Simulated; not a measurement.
# How long does r²SCAN take for C2H3BrF?

C2H3BrF (SMILES C=CF.[Br-]) has 7 atoms, and is taken here with a charge of −1 and with spin multiplicity 1. A run at the r²SCAN-D4/def2-SVPD level (128 basis functions) needed 2.5 s, on 2 threads of an Arm Neoverse V1. Every run below took under ten seconds.

Neighbour distances: C–F 1.37 Å, C–C 1.31 Å, C–H 1.08 Å. No bond of normal length joins C2H3F and Br, which come within 2.50 Å. Single points, computed with an electronic-structure code. Each run used 2 threads of an Arm Neoverse V1.

| Method | Basis | Energy (hartree) | Wall time | Notes |
| --- | --- | --- | --- | --- |
| r²SCAN-D4 | def2-SVPD (128 functions) | −2751.54028 | 2.5 s | no search from other starts |
| HF | STO-3G (36 functions) | −2719.07884 | 0.15 s |  |

No cost ratio is given, since the runs differ in settings.

The r²SCAN-D4/def2-SVPD run was launched with `dft run input.yaml --threads 2 --pin off --max-ram 4350MiB --events-out events.jsonl --progress --plain --runs-dir runs`.

Times are wall-clock times, each measured once on a shared host, where other jobs can slow it. The times of the program are those of a development build of December 2026. Unless noted, its times include a search for a lower state from other starts. The results hold for the settings shown, and need not be converged.
